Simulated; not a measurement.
# The cost of calculations on C2H6ClF3O2W

C2H6ClF3O2W (SMILES C[O][W]([F])([F])([F])([Cl])[O]C) has 15 atoms, and is taken here as neutral and with spin multiplicity 1. A run at the CCSD(T)/def2-TZVPP level (399 basis functions) took 31 s, on one NVIDIA H100 GPU and 4 threads of an AMD EPYC 7R13 (Zen 3). Every run below took under a minute.

Neighbour distances include: W–Cl 2.34 Å, W–F 1.86 to 1.87 Å, W–O 1.83 Å, C–O 1.40 Å. Single points, run with an electronic-structure code. Settings: core potential. Hardware for each run: one NVIDIA H100 GPU and 4 threads of an AMD EPYC 7R13 (Zen 3).

| Method | Basis | Energy (hartree) | Correlation energy (hartree) | HOMO–LUMO gap (eV) | Dipole (D) | Wall time | Notes |
| --- | --- | --- | --- | --- | --- | --- | --- |
| LDA | def2-TZVPP (399 functions) | −1052.34682 | – | 3.58 | – | 2.6 s |  |
| BLYP-D4 | def2-TZVPP (399 functions) | −1057.56580 | – | 3.55 | – | 2.0 s |  |
| B97M-V | def2-TZVPP (399 functions) | −1057.35927 | – | 4.02 | – | 4.0 s |  |
| r²SCAN-D4 | def2-TZVPP (399 functions) | −1057.40751 | – | 3.94 | 4.24 | 3.4 s | also forces |
| HSE06-D4 | def2-TZVPP (399 functions) | −1056.88509 | – | 4.88 | – | 2.6 s |  |
| PBE0-D4 | def2-TZVPP (399 functions) | −1056.91737 | – | 5.66 | – | 2.4 s |  |
| r²SCAN0-D4 | def2-TZVPP (399 functions) | −1057.24323 | – | 5.90 | – | 3.8 s |  |
| PBE-QIDH | def2-TZVPP (399 functions) | −1056.65399 | – | – | – | 4.7 s | 12 frozen orbitals |
| MP2 | def2-QZVPP (730 functions) | −1056.15172 | −2.49429 | – | – | 4.6 s | 12 frozen orbitals |
| RPA@PBE | def2-TZVPP (399 functions) | −1056.90043 | −3.44668 | – | – | 5.5 s | 12 frozen orbitals |
| CCSD(T) | def2-TZVPP (399 functions) | −1055.99262 | −2.37399 | – | – | 31 s | 12 frozen orbitals |

No ratio to LDA/def2-TZVPP is drawn for the higher levels, because of different settings or a GPU on a shared host.

The CCSD(T)/def2-TZVPP run was launched with `dft run in.yaml --threads 4 --pin off --events-out ev --progress --plain --max-ram 46080MiB --backend cuda --devices 0, --max-vram 37GiB`.

Times are wall-clock times, each measured once on a shared host, where other jobs can slow it. Other jobs may have used the GPU too. The program was a development build of December 2026, and later builds may differ in speed. Unless noted, its times include a search for a lower state from other starts. Results belong to these settings; their convergence is not shown here.
